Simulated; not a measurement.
# C4H5ClN2O at 2 levels of theory: results, times and hardware

C4H5ClN2O (SMILES CNc1oncc1Cl) has 13 atoms, and is taken here as neutral and with spin multiplicity 1. A run at the r²SCAN-D4/def2-SVP level (141 basis functions) finished in 2.0 s, on 4 threads of an Arm Neoverse V1. Every run below took under ten seconds.

Neighbour distances include: C–Cl 1.72 Å, N–O 1.37 Å, C–O 1.34 Å, C–N 1.30 to 1.44 Å. Single points, computed with an electronic-structure code. Each run used 4 threads of an Arm Neoverse V1.
- r²SCAN-D4 (def2-SVP, 141 functions; no search from other starts): 2.0 s; energy −799.68858 hartree
- HF (STO-3G, 49 functions): 0.22 s; energy −788.38276 hartree

No ratio is drawn from the two times, since the runs differ in settings.

The r²SCAN-D4/def2-SVP run was launched with `dft run input.yaml --threads 4 --pin off --max-ram 7830MiB --events-out events.jsonl --progress --plain --runs-dir runs`.

Each time is the wall time of a single run on a shared host, where other jobs can slow it. The times of the program are those of a development build of December 2026. Unless noted, its times include a search for a lower state from other starts. The results hold for the settings shown, and need not be converged.
